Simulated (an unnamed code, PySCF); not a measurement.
# C4H9BN2: results and run times by method

C4H9BN2 (SMILES C=CB1NCCN1) has 16 atoms, and is taken here as neutral and with spin multiplicity 1. A run at the CCSD(T)/def2-SVP level (143 basis functions) took 29 s in the unnamed code, on 4 threads of an Arm Neoverse V1.

Neighbour distances include: C–N 1.45 Å, C–C 1.33 to 1.54 Å, B–N 1.41 Å, B–C 1.56 Å. NMR calculations with field gradients, run with PySCF 2.14.0 (with in-house routines). Settings: density fitting. Hardware for each run: 1 thread of an Arm Neoverse V1.

| Method | Basis | Mean C shielding (ppm) | Mean H shielding (ppm) | HOMO–LUMO gap (eV) | Notes |
| --- | --- | --- | --- | --- | --- |
| OPBE | 6-31++G** (180 functions) | 112.6 | 27.42 | 3.47 | also a triplet excitation |
| PBE0 | pcSseg-1 (164 functions) | 93.4 | 27.51 | 5.72 |  |

Another geometry was used too. Neighbour distances include: C–N 1.45 Å, C–C 1.34 to 1.54 Å, B–N 1.42 to 1.43 Å, B–C 1.56 Å. Single points, computed with the unnamed code. Hardware for each run: 4 threads of an Arm Neoverse V1.

| Method | Basis | Energy (hartree) | Correlation energy (hartree) | Wall time | Notes |
| --- | --- | --- | --- | --- | --- |
| MP2 | def2-TZVPP (343 functions) | −291.63058 | −1.16797 | 9.6 s | 7 frozen orbitals |
| CCSD(T) | def2-SVP (143 functions) | −291.19415 | −1.05330 | 29 s | 7 frozen orbitals |

No cost ratio is given, since the runs differ in settings.

Neighbour distances include: C–N 1.45 Å, C–C 1.33 to 1.54 Å, B–N 1.41 Å, B–C 1.56 Å. Single point, run with the unnamed code. Settings: def2-SVP (143 functions); no search from other starts. r²SCAN-D4 took 1.6 s on 4 threads of an Arm Neoverse V1. Result: energy −291.85702 hartree.

The CCSD(T)/def2-SVP run was launched with `dft run input.yaml --threads 4 --pin off --max-ram 7830MiB --events-out events.jsonl --progress --plain --runs-dir runs`.

Each time is the wall time of a single run on a host shared with other jobs, which makes it rough. The times of the unnamed code are those of a development build of December 2026. Unless noted, its times include a search for a lower state from other starts. Results belong to these settings; their convergence is not shown here.
